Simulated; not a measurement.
# The cost of calculations on C10H21CuS

C10H21CuS has 33 atoms, and is taken here with a charge of +1 and with spin multiplicity 2. A run at the PBE0-D4/def2-SVP level (294 basis functions) took 2.0 min, on 4 threads of an Arm Neoverse N1.

Neighbour distances: Cu–S 2.11 Å, C–S 1.84 Å, C–C 1.52 to 1.53 Å, C–H 1.10 to 1.11 Å. Single points, run with an electronic-structure code. Settings: def2-SVP (294 functions); unrestricted; no search from other starts. Each one ran with 4 threads of an Arm Neoverse N1.

| Method | Energy (hartree) | Wall time | Notes |
| --- | --- | --- | --- |
| BLYP-D4 | −2431.40283 | 64 s | started from an earlier run |
| PBE-D4 | −2430.57248 | 77 s | started from an earlier run |
| PBE0-D4 | −2430.68884 | 2.0 min |  |

No ratio to PBE-D4 is drawn for PBE0-D4, since the runs differ in settings.

The starting geometry is the same as above. Geometry optimisation, run with an electronic-structure code. Settings: def2-SVP (294 functions); unrestricted; no search from other starts. r²SCAN-D4 took 6.4 min on 4 threads of an Arm Neoverse N1. Result: energy −2431.24261 hartree.

The PBE0-D4 run was launched with `dft run in.yaml --threads 4 --pin off --events-out ev --progress --plain --max-ram 6963MiB`.

Times are wall-clock times, each measured once on a host shared with other jobs, which makes it rough. The program was a development build of December 2026, and later builds may differ in speed. Results belong to these settings; their convergence is not shown here.
